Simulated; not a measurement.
# C2H3NO at 5 levels of theory: results, times and hardware

C2H3NO (SMILES NC1=CO1) has 7 atoms, and is taken here as neutral and with spin multiplicity 1. A run at the CCSD(T)/def2-TZVPP level (166 basis functions) finished in 6.5 min, on 2 threads of an Intel Xeon at 2.5 GHz. Every run below took under ten minutes.

Neighbour distances include: C–O 1.28 to 1.64 Å, C–N 1.33 Å, C–C 1.38 Å, N–H 0.98 to 1.09 Å. The geometry need not be a minimum. Single points with forces, run with an electronic-structure code. Settings: def2-TZVPP (166 functions). Hardware for each run: 2 threads of an Intel Xeon at 2.5 GHz.
- PBE-D4: 4.5 s; energy −207.70640 hartree, dipole 4.89 D
- r²SCAN-D4: 7.0 s; energy −207.82436 hartree, dipole 5.00 D
- PBE0-D4: 6.5 s; energy −207.70032 hartree, HOMO–LUMO gap 5.47 eV, dipole 5.04 D
- ωB97M-V: 14 s; energy −207.86251 hartree, dipole 5.10 D
- CCSD(T) (4 frozen orbitals): 6.5 min; energy −207.52445 hartree, correlation energy −0.80146 hartree

With matching settings and hardware, r²SCAN-D4 took about 1.6 times as long as PBE-D4, ωB97M-V about 3.1 times and CCSD(T) about 87 times.

The CCSD(T) run was launched with `dft run in.yaml --threads 2 --pin off --events-out ev --progress --plain --max-ram 3481MiB`.

Each time is the wall time of a single run on a host shared with other jobs, which makes it rough. The program was a development build of December 2026, and later builds may differ in speed. Unless noted, its times include a search for a lower state from other starts. The results hold for the settings shown, and need not be converged.
